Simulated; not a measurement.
# What LDA and CCSD(T) cost for InPF6

InPF6 (SMILES F[P+](F)(F)[In-]([F])([F])[F]) has 8 atoms, and is taken here as neutral and with spin multiplicity 1. A run at the CCSD(T)/def2-SVP level (128 basis functions) needed 9.5 s, on 4 threads of an AMD EPYC 9R45 (Zen 5).

Neighbour distances: In–P 2.79 Å, In–F 1.93 to 1.94 Å, P–F 1.54 Å. Single points, run with an electronic-structure code. Settings: core potential. Each one ran with 4 threads of an AMD EPYC 9R45 (Zen 5).

| Method | Basis | Energy (hartree) | Correlation energy (hartree) | HOMO–LUMO gap (eV) | Dipole (D) | Wall time | Notes |
| --- | --- | --- | --- | --- | --- | --- | --- |
| LDA | def2-TZVPP (278 functions) | −1125.68579 | – | 5.12 | – | 0.75 s |  |
| revPBE-D4 | def2-TZVPP (278 functions) | −1130.82450 | – | 5.30 | – | 1.1 s |  |
| B97M-V | def2-TZVPP (278 functions) | −1130.73391 | – | 5.96 | – | 3.5 s |  |
| r²SCAN-D4 | def2-TZVPP (278 functions) | −1130.84728 | – | 5.95 | 3.21 | 2.2 s | also forces |
| BHLYP-D4 | def2-TZVPP (278 functions) | −1130.74771 | – | 10.58 | – | 2.0 s |  |
| HSE06-D4 | def2-TZVPP (278 functions) | −1130.31016 | – | 7.28 | – | 2.1 s |  |
| PBE0-D4 | def2-TZVPP (278 functions) | −1130.34184 | – | 8.06 | – | 1.9 s |  |
| B2PLYP | def2-TZVPP (278 functions) | −1130.39732 | – | – | – | 3.4 s | 15 frozen orbitals |
| MP2 | def2-TZVPP (278 functions) | −1128.99369 | −1.92111 | – | – | 2.5 s | 15 frozen orbitals |
| RPA@PBE | def2-TZVPP (278 functions) | −1129.76804 | −2.83439 | – | – | 3.7 s | 15 frozen orbitals |
| CCSD(T) | def2-SVP (128 functions) | −1127.48336 | −1.35132 | – | – | 9.5 s | 15 frozen orbitals |

With matching settings and hardware, B2PLYP/def2-TZVPP took about 3.2 times as long as revPBE-D4/def2-TZVPP, MP2/def2-TZVPP about 2.3 times and RPA@PBE/def2-TZVPP about 3.5 times. No ratio to revPBE-D4/def2-TZVPP is drawn for r²SCAN-D4/def2-TZVPP or CCSD(T)/def2-SVP, since the runs differ in settings.

The CCSD(T)/def2-SVP run was launched with `dft run in.yaml --threads 4 --pin off --events-out ev --progress --plain --max-ram 11315MiB`.

Each time is the wall time of a single run on a shared host, where other jobs can slow it. The program was a development build of December 2026, and later builds may differ in speed. Unless noted, its times include a search for a lower state from other starts. Results belong to these settings; their convergence is not shown here.
